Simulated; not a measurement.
# How long does r²SCAN take for CH5BSb?

CH5BSb has 8 atoms, and is taken here with a charge of +1 and with spin multiplicity 1. A run at the r²SCAN-D4/def2-SVP level (79 basis functions) finished in 3.9 s, on 1 thread of an Intel Xeon at 2.5 GHz (Skylake/Cascade Lake). Every run below took under ten seconds.

Neighbour distances include: C–Sb 2.17 Å, B–C 1.58 Å, Sb–H 1.72 Å, C–H 1.09 to 1.10 Å. Single points, run with an electronic-structure code. Each one ran with 1 thread of an Intel Xeon at 2.5 GHz (Skylake/Cascade Lake).
- r²SCAN-D4 (def2-SVP, 79 functions; no search from other starts; core potential): 3.9 s; energy −305.85129 hartree
- HF (STO-3G, 42 functions): 1.1 s; energy −6315.81468 hartree

No cost ratio is given, since the runs differ in settings.

The r²SCAN-D4/def2-SVP run was launched with `dft run input.yaml --threads 1 --pin off --max-ram 2610MiB --events-out events.jsonl --progress --plain --runs-dir runs`.

Times are wall-clock times, each measured once on a shared host, where other jobs can slow it. The program was a development build of December 2026, and later builds may differ in speed. Unless noted, its times include a search for a lower state from other starts. The results hold for the settings shown, and need not be converged.
